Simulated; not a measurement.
The cost of calculations on C3H5F2In

C3H5F2In has 11 atoms, and is taken here as neutral and with spin multiplicity 1. A run at the r²SCAN-D4/def2-SVP level (121 basis functions) took 2.9 s, on 2 threads of an Arm Neoverse V1. Every run below took under ten seconds.

Neighbour distances include: In–F 2.43 Å, In–C 2.38 Å, C–F 1.41 to 1.51 Å, C–C 1.50 to 1.52 Å. Single points, run with an electronic-structure code. Each run used 2 threads of an Arm Neoverse V1.

Method     Basis                     Energy (hartree)  HOMO–LUMO gap (eV)  Wall time  Notes
r²SCAN-D4  def2-SVP (121 functions)  −506.79521        3.03                2.9 s      no search from other starts; core potential
HF         STO-3G (57 functions)     −5994.01388       –                   0.59 s

No cost ratio is given, since the runs differ in settings.

The r²SCAN-D4/def2-SVP run was launched with:
    dft run input.yaml --threads 2 --pin off --max-ram 5220MiB --events-out events.jsonl --progress --plain --runs-dir runs

Times are wall-clock times, each measured once on a shared host, where other jobs can slow it. The times of the program are those of a development build of December 2026. Unless noted, its times include a search for a lower state from other starts. Results belong to these settings; their convergence is not shown here.
